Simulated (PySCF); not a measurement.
# What HF and CCSD(T) cost for PH3S

PH3S (SMILES [PH3][S-]) has 5 atoms, and is taken here with a charge of −1 and with spin multiplicity 2. A run at the CCSD(T)/ma-def2-TZVP level (100 basis functions) needed 60 s in PySCF, on 1 thread of an Intel Xeon Platinum 8581C (Emerald Rapids). Every run below took under five minutes.

Neighbour distances: P–S 2.19 Å, P–H 1.43 to 1.58 Å. Single points, run with PySCF 2.14.0 (with in-house routines). Settings: ma-def2-TZVP (100 functions); unrestricted. Hardware for each run: 1 thread of an Intel Xeon Platinum 8581C (Emerald Rapids).

| Method | Energy (hartree) | Correlation energy (hartree) | Wall time | Notes |
| --- | --- | --- | --- | --- |
| HF | −739.99904 | – | 0.59 s | density fitting |
| B3LYP-D3(BJ) | −741.40958 | – | 2.2 s | density fitting |
| MP2 | −740.34139 | −0.34231 | 2.1 s | 10 frozen orbitals |
| CCSD(T) | −740.40049 | −0.40140 | 60 s | 10 frozen orbitals |

No ratio to HF is drawn for B3LYP-D3(BJ), MP2 or CCSD(T), because of different settings or a very short run. The highest filled level lies above zero in at least one run, where the extra charge is then held only by the finite basis. MP2 gives 85 % of the correlation energy of CCSD(T).

Times are wall-clock times, each measured once on a shared host, where other jobs can slow it. Results belong to these settings; their convergence is not shown here.
